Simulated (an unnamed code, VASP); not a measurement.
# What r²SCAN cost for MoCl6

The system is a crystal of composition MoCl6. A relaxation of cell and atoms at the r²SCAN+rVV10 level (7 atoms, 4×4×4 k mesh) needed 46 s in the unnamed code, on 2 threads of an AMD EPYC 7R13 (Zen 3).

Starting cell: 7 atoms, space group Pm-3m, edges of 6.736 Å, angles of 90°, 43.66 Å³ per atom. Relaxation of cell and atoms, computed with the unnamed code. Settings: plane waves to 500 eV with PAW; a 4×4×4 k mesh; no spin polarisation. r²SCAN+rVV10 took 46 s on 2 threads of an AMD EPYC 7R13 (Zen 3). Result: relaxed volume 43.64 Å³/atom, no gap.

The cell is the same as at the start above. Single point with forces, stress and fields on a grid, computed with VASP 6.6.1. Settings: plane waves to 500 eV with PAW (Cl, Mo_sv); a 4×4×4 k mesh; no spin polarisation; PBEsol with 1 MPI rank on an Intel Xeon. Result: no gap, pressure −0.2 GPa, largest force 0.095 eV/Å.

The r²SCAN+rVV10 run was launched with `dft run input.yaml --threads 2 --pin off --max-ram 20275MiB --backend cpu --events-out ev --progress --plain --runs-dir out`.

Times are wall-clock times, each measured once on a shared host, where other jobs can slow it. The unnamed code was a development build of December 2026, and later builds may differ in speed. Results belong to these settings; their convergence is not shown here.
